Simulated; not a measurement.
# The cost of calculations on Ga10As9H26

Ga10As9H26 has 45 atoms, and is taken here with a charge of −1 and with spin multiplicity 1. A run at the RPA@PBE/def2-TZVP level (1068 basis functions) took 17 s, on one NVIDIA H100 GPU and 11 threads of an AMD EPYC 7R13 (Zen 3), building on an earlier run.

Neighbour distances: Ga–As 2.44 to 2.57 Å, As–H 1.52 to 1.53 Å, Ga–H 1.58 to 1.59 Å. Single points, computed with an electronic-structure code. Settings: no search from other starts. Each one ran with one NVIDIA H100 GPU and 11 threads of an AMD EPYC 7R13 (Zen 3).

| Method | Basis | Energy (hartree) | Correlation energy (hartree) | HOMO–LUMO gap (eV) | Wall time | Notes |
| --- | --- | --- | --- | --- | --- | --- |
| PBE-D4 | def2-TZVP (1068 functions) | −39381.78267 | – | 3.61 | 6.0 s | density fitting; started from an earlier run |
| r²SCAN-D4 | def2-TZVP (1068 functions) | −39387.53810 | – | 3.98 | 8.0 s | density fitting; started from an earlier run; also forces |
| HF | 6-31G (565 functions) | −39349.39441 | – | 10.25 | 3.9 s | density fitting |
| B3LYP-D4 | 6-31G (565 functions) | −39381.98437 | – | 5.04 | 4.7 s | density fitting |
| PBE0-D4 | def2-TZVP (1068 functions) | −39382.80222 | – | 5.22 | 15 s | density fitting; started from an earlier run; also forces |
| MP2 | def2-TZVP (1068 functions) | −39360.77707 | −4.84364 | – | 19 s | 171 frozen orbitals; started from an earlier run |
| RPA@PBE | def2-TZVP (1068 functions) | −39362.84749 | −7.43750 | – | 17 s | 171 frozen orbitals; started from an earlier run |

No ratio to PBE-D4/def2-TZVP is drawn for the higher levels, since the runs differ in settings.

The RPA@PBE/def2-TZVP run was launched with `dft run in.yaml --threads 11 --pin off --events-out ev --progress --plain --max-ram 166912MiB --backend cuda --devices 0, --max-vram 75GiB`.

Each time is the wall time of a single run on a shared host, where other jobs can slow it. The program was a development build of December 2026, and later builds may differ in speed. Results belong to these settings; their convergence is not shown here.
